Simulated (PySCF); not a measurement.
# The cost of calculations on C3H3O6Tm

C3H3O6Tm has 13 atoms, and is taken here with a charge of −1 and with spin multiplicity 1. A run at the TPSS level (172 basis functions) took 61 s in PySCF, on 4 threads of an AMD EPYC (Zen 3), building on an earlier run. Every run below took under five minutes.

Neighbour distances: Tm–O 2.51 Å, Tm–C 2.82 Å, C–O 1.25 Å, C–H 1.12 Å. Single points with forces, computed with PySCF 2.14.0. Settings: Tm lcecp-0-SVP with ECP59, O def2-SVP, C def2-SVP, H def2-SVP (172 functions); density fitting; 13 f electrons in the core, outside the multiplicity; started from an earlier run. Each run used 4 threads of an AMD EPYC (Zen 3).

| Method | Energy (hartree) | HOMO–LUMO gap (eV) | Wall time |
| --- | --- | --- | --- |
| PBE | −599.26643 | 5.62 | 32 s |
| TPSS | −599.92820 | 5.90 | 61 s |

No cost ratio is given, because of a start from an earlier run.

The TPSS run was launched with `OMP_NUM_THREADS=4 python run.py`.

Each time is the wall time of a single run on a shared host, where other jobs can slow it. Results belong to these settings; their convergence is not shown here.
